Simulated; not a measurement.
# AlSiNH6 at 6 levels of theory: results, times and hardware

AlSiNH6 has 9 atoms, and is taken here as neutral and with spin multiplicity 1. A run at the CCSD(T)/def2-TZVPP level (199 basis functions) needed 19 s, on 2 threads of an Intel Xeon 6975P-C (Granite Rapids). Every run below took under a minute.

Neighbour distances include: Al–Si 2.40 Å, Si–N 2.04 Å, Si–H 1.60 Å, Al–H 1.59 to 1.63 Å. Single points, run with an electronic-structure code. Settings: def2-TZVPP (199 functions). Each one ran with 2 threads of an Intel Xeon 6975P-C (Granite Rapids).

| Method | Energy (hartree) | Correlation energy (hartree) | HOMO–LUMO gap (eV) | Wall time | Notes |
| --- | --- | --- | --- | --- | --- |
| PBE-D4 | −589.92006 | – | – | 1.3 s |  |
| r²SCAN-D4 | −590.18480 | – | – | 2.0 s |  |
| B3LYP-D4 | −590.33460 | – | – | 1.8 s |  |
| PBE0-D4 | −589.97483 | – | 4.57 | 1.8 s |  |
| ωB97M-V | −590.19807 | – | – | 4.8 s |  |
| CCSD(T) | −589.27789 | −0.50366 | – | 19 s | 11 frozen orbitals |

At the same numerical settings on the same kind of machine, r²SCAN-D4 took about 1.5 times as long as PBE-D4, ωB97M-V about 3.6 times and CCSD(T) about 14 times.

The CCSD(T) run was launched with `dft run in.yaml --threads 2 --pin off --events-out ev --progress --plain --max-ram 4352MiB`.

Each time is the wall time of a single run on a host shared with other jobs, which makes it rough. The times of the program are those of a development build of December 2026. Unless noted, its times include a search for a lower state from other starts. Results belong to these settings; their convergence is not shown here.
